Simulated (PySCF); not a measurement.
# C7H11Sm: results and run times by method

C7H11Sm has 19 atoms, and is taken here as neutral and with spin multiplicity 1. A run at the TPSSh level (186 basis functions) took 22 s in PySCF, on 4 threads of an Arm Neoverse V1, building on an earlier run.

Neighbour distances: Sm–C 2.45 to 2.76 Å, C–C 1.41 to 1.42 Å, C–H 1.09 to 1.11 Å. Single points with forces, computed with PySCF 2.14.0. Settings: Sm lcecp-1-SVP with ECP51, C def2-SVP, H def2-SVP (186 functions); density fitting; 5 f electrons in the core, outside the multiplicity; started from an earlier run. Each run used 4 threads of an Arm Neoverse V1.

| Method | Energy (hartree) | HOMO–LUMO gap (eV) | Dipole (D) | Wall time |
| --- | --- | --- | --- | --- |
| BP86 | −307.93099 | 2.32 | 0.82 | 15 s |
| TPSSh | −307.91236 | 3.22 | 1.01 | 22 s |

No ratio is drawn from the two times, because of a start from an earlier run.

The TPSSh run was launched with `OMP_NUM_THREADS=4 python run.py`.

Times are wall-clock times, each measured once on a shared host, where other jobs can slow it. The results hold for the settings shown, and need not be converged.
